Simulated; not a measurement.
# MgSn23O48: results and run times by method

The system is a supercell of composition MgSn23O48. A run at the HSE06 level (72 atoms, 1×1×1 shifted k mesh) finished in 21 s, on one NVIDIA GB200 GPU and 8 threads of an Arm Neoverse V2.

Cell: 72 atoms, edges of 9.538, 9.538 and 9.636 Å, angles of 90°, 12.18 Å³ per atom. Single point with forces, populations and analysis of states, run with an electronic-structure code. Settings: plane waves to 420 eV with PAW; a 1×1×1 shifted k mesh; no spin polarisation; symmetry off. HSE06 took 21 s on one NVIDIA GB200 GPU and 8 threads of an Arm Neoverse V2. Result: gap 0.44 eV, largest force 0.270 eV/Å.

At one k point in this cell, the results of HSE06 may be off.

Starting cell: 72 atoms, edges of 9.538, 9.538 and 9.636 Å, angles of 90°, 12.18 Å³ per atom. Its atoms' positions may differ from those above. Relaxation of the atoms, run with an electronic-structure code. Further output: populations. Settings: plane waves to 420 eV with PAW; a 1×1×1 shifted k mesh; no spin polarisation; symmetry off. PBEsol took 3.7 s on one NVIDIA GB200 GPU and 8 threads of an Arm Neoverse V2. Result: gap 0.24 eV.

The HSE06 run was launched with `dft run in.yaml --threads 8 --pin off --max-ram 118750MiB --runs-dir r --events-out ev --progress --plain --backend cuda --devices 0, --max-vram 170GiB`.

Each time is the wall time of a single run on a host shared with other jobs, which makes it rough. Other jobs may have used the GPU too. The times of the program are those of a development build of December 2026. Gaps lie between the cell's highest filled and lowest empty level on the k mesh. Results belong to these settings; their convergence is not shown here.
